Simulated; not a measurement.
# How long does HSE06 take for Cs8Sn8SbI23?

The system is a supercell of composition Cs8Sn8SbI23. A run at the HSE06 level (40 atoms, 1×1×1 shifted k mesh) took 2.0 min, on one NVIDIA H100 GPU and 4 threads of an AMD EPYC 7R13 (Zen 3). Every run below took under five minutes.

Cell: 40 atoms, edges of 12.314 Å, angles of 90°, 46.69 Å³ per atom. Single point with forces, populations and analysis of states, run with an electronic-structure code. Settings: plane waves to 420 eV with PAW; a 1×1×1 shifted k mesh; spin-polarised; symmetry off. HSE06 took 2.0 min on one NVIDIA H100 GPU and 4 threads of an AMD EPYC 7R13 (Zen 3). Result: largest force 0.078 eV/Å.

At one k point in this cell, the results of HSE06 may be off.

Starting cell: 40 atoms, edges of 12.314 Å, angles of 90°, 46.69 Å³ per atom. Its atoms' positions may differ from those above. Relaxation of the atoms, run with an electronic-structure code. Further output: populations. Settings: plane waves to 420 eV with PAW; a 1×1×1 shifted k mesh; no spin polarisation; symmetry off. PBEsol took 26 s on one NVIDIA GB200 GPU and 8 threads of an Arm Neoverse V2. Result: gap 0.91 eV.

The HSE06 run was launched with `dft run in.yaml --threads 4 --pin off --max-ram 42750MiB --runs-dir r --events-out ev --progress --plain --backend cuda --devices 0, --max-vram 37GiB`.

Each time is the wall time of a single run on a host shared with other jobs, which makes it rough. Other jobs may have used the GPU too. The program was a development build of December 2026, and later builds may differ in speed. With spin, its times can include a search for a lower state. Gaps lie between the cell's highest filled and lowest empty level on the k mesh. Results belong to these settings; their convergence is not shown here.
